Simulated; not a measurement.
The cost of calculations on C5H5BFP

C5H5BFP (SMILES Bc1cccpc1F) has 13 atoms, and is taken here as neutral and with spin multiplicity 1. A run at the r²SCAN-D4/def2-SVP level (141 basis functions) finished in 3.3 s, on 2 threads of an Intel Xeon Platinum 8259CL (Cascade Lake). Every run below took under ten seconds.

Neighbour distances include: C–P 1.73 to 1.74 Å, C–F 1.36 Å, C–C 1.38 to 1.40 Å, B–C 1.55 Å. Single points, run with an electronic-structure code. Each run used 2 threads of an Intel Xeon Platinum 8259CL (Cascade Lake).

Method     Basis                     Energy (hartree)  HOMO–LUMO gap (eV)  Wall time  Notes
r²SCAN-D4  def2-SVP (141 functions)  −659.00378        3.43                3.3 s      no search from other starts
HF         STO-3G (49 functions)     −649.21912        –                   0.49 s

No ratio is drawn from the two times, since the runs differ in settings.

The r²SCAN-D4/def2-SVP run was launched with:
    dft run input.yaml --threads 2 --pin off --max-ram 5220MiB --events-out events.jsonl --progress --plain --runs-dir runs

Each time is the wall time of a single run on a host shared with other jobs, which makes it rough. The times of the program are those of a development build of December 2026. Unless noted, its times include a search for a lower state from other starts. The results hold for the settings shown, and need not be converged.
